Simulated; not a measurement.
# What PBE and HSE06 cost for Si47O95

The system is a supercell of composition Si47O95. A run at the HSE06 level (142 atoms, 1×1×1 k mesh) needed 57 s, on one NVIDIA H100 GPU and 4 threads of an AMD EPYC 7R13 (Zen 3), building on an earlier run.

Cell: 142 atoms, edges of 11.362, 14.372 and 14.189 Å, angles of 90°, 90° and 108.4°, 15.48 Å³ per atom. Single points with forces, run with an electronic-structure code. Settings: a 1×1×1 k mesh; no spin polarisation. Hardware for each run: one NVIDIA H100 GPU and 4 threads of an AMD EPYC 7R13 (Zen 3).

| Method | Basis | Gap (eV) | Largest force (eV/Å) | Wall time | Notes |
| --- | --- | --- | --- | --- | --- |
| PBE | PAW (an earlier set), 420 eV | 3.82 | 0.023 | 4.8 s | started from an earlier run |
| r²SCAN | PAW (an earlier set), 500 eV | 4.48 | 0.383 | 17 s |  |
| HSE06 | PAW (an earlier set), 420 eV | 6.22 | 0.978 | 57 s | started from an earlier run; also populations and analysis of states |

No ratio to PBE is drawn for r²SCAN or HSE06, since the runs differ in settings. From PBE to HSE06 the gap goes from 3.82 to 6.22 eV.

Times are wall-clock times, each measured once on a shared host, where other jobs can slow it. Other jobs may have used the GPU too. The program was a development build of December 2026, and later builds may differ in speed. Gaps lie between the cell's highest filled and lowest empty level on the k mesh. Results belong to these settings; their convergence is not shown here.
